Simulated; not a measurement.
InH2SeF at 7 levels of theory: results, times and hardware

InH2SeF has 5 atoms, and is taken here with a charge of +1 and with spin multiplicity 2. A run at the CCSD(T)/def2-QZVPP level (288 basis functions) finished in 27 s, on one NVIDIA H100 GPU and 2 threads of an AMD EPYC 7R13 (Zen 3). Every run below took under a minute.

Neighbour distances: In–Se 2.48 Å, In–F 1.95 Å, In–H 1.70 Å, Se–H 1.47 Å. Single points, run with an electronic-structure code. Settings: unrestricted; core potential.

Method     Basis                       Energy (hartree)  Correlation energy (hartree)  Wall time  Hardware                                            Notes
PBE-D4     def2-TZVPP (157 functions)  −2692.03515       –                             21 s       2 threads, AMD EPYC 7R13 (Zen 3)
r²SCAN-D4  def2-TZVPP (157 functions)  −2692.50537       –                             20 s       2 threads, AMD EPYC 7R13 (Zen 3)
B3LYP-D4   def2-TZVPP (157 functions)  −2692.59275       –                             13 s       2 threads, AMD EPYC 7R13 (Zen 3)
PBE0-D4    def2-TZVPP (157 functions)  −2692.10612       –                             9.0 s      2 threads, AMD EPYC 7R13 (Zen 3)
ωB97M-V    def2-TZVPP (157 functions)  −2692.26864       –                             23 s       2 threads, AMD EPYC 7R13 (Zen 3)
B2PLYP     def2-TZVPP (157 functions)  −2691.83817       –                             24 s       2 threads, AMD EPYC 7R13 (Zen 3)                    14 frozen orbitals
CCSD(T)    def2-TZVPP (157 functions)  −2690.25201       −0.80553                      32 s       1 × NVIDIA H100 + 2 threads, AMD EPYC 7R13 (Zen 3)  14 frozen orbitals
CCSD(T)    def2-QZVPP (288 functions)  −2690.78196       −1.28101                      27 s       1 × NVIDIA H100 + 2 threads, AMD EPYC 7R13 (Zen 3)  14 frozen orbitals

No ratio to PBE-D4/def2-TZVPP is drawn for the higher levels, because of different hardware or settings or searches for a lower state. A busy host probably lengthened the runs of CCSD(T)/def2-TZVPP and CCSD(T)/def2-QZVPP.

The CCSD(T)/def2-QZVPP run was launched with:
    dft run in.yaml --threads 2 --pin off --events-out ev --progress --plain --max-ram 32768MiB --backend cuda --devices 0, --max-vram 18GiB

Times are wall-clock times, each measured once on a shared host, where other jobs can slow it. Other jobs may have used the GPU too. The times of the program are those of a development build of December 2026. Unless noted, its times include a search for a lower state from other starts. Results belong to these settings; their convergence is not shown here.
